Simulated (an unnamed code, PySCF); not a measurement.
# Timings for C3H3F3O: BLYP, PBE0 and more

C3H3F3O (SMILES FC(F)(F)C1CO1) has 10 atoms, and is taken here as neutral and with spin multiplicity 1. An NMR calculation at the PBE0/pcSseg-2 level (294 basis functions) needed 40 s in PySCF, on 1 thread of an Arm Neoverse V1.

Neighbour distances: C–F 1.33 to 1.34 Å, C–O 1.40 to 1.41 Å, C–C 1.46 to 1.51 Å, C–H 1.10 Å. NMR calculations, computed with PySCF 2.14.0 (with in-house routines). Settings: pcSseg-2 (294 functions); density fitting. Each one ran with 1 thread of an Arm Neoverse V1.

| Method | Mean C shielding (ppm) | Mean H shielding (ppm) | HOMO–LUMO gap (eV) | Wall time |
| --- | --- | --- | --- | --- |
| BLYP | 95.5 | 28.48 | 6.88 | 50 s |
| OPBE | 108.0 | 28.40 | 6.97 | 53 s |
| BHandHLYP | 111.4 | 28.62 | 11.58 | 39 s |
| PBE0 | 108.2 | 28.44 | 9.43 | 40 s |
| mPW1PW91 | 107.4 | 28.48 | 9.40 | 39 s |

At the same numerical settings on the same kind of machine, PBE0 took about 0.80 times as long as BLYP. A ratio under one can come from fewer iterations or a quieter host.

Another geometry was used too. Neighbour distances: C–F 1.33 to 1.35 Å, C–O 1.39 to 1.40 Å, C–C 1.47 to 1.52 Å, C–H 1.08 to 1.09 Å. Single point, run with the unnamed code. Settings: def2-SVP (113 functions); no search from other starts. r²SCAN-D4 result: energy −490.23774 hartree.

The r²SCAN-D4/def2-SVP run was launched with `dft run input.yaml --threads 2 --pin off --max-ram 4350MiB --events-out events.jsonl --progress --plain --runs-dir runs`.

Times are wall-clock times, each measured once on a shared host, where other jobs can slow it. Results belong to these settings; their convergence is not shown here.
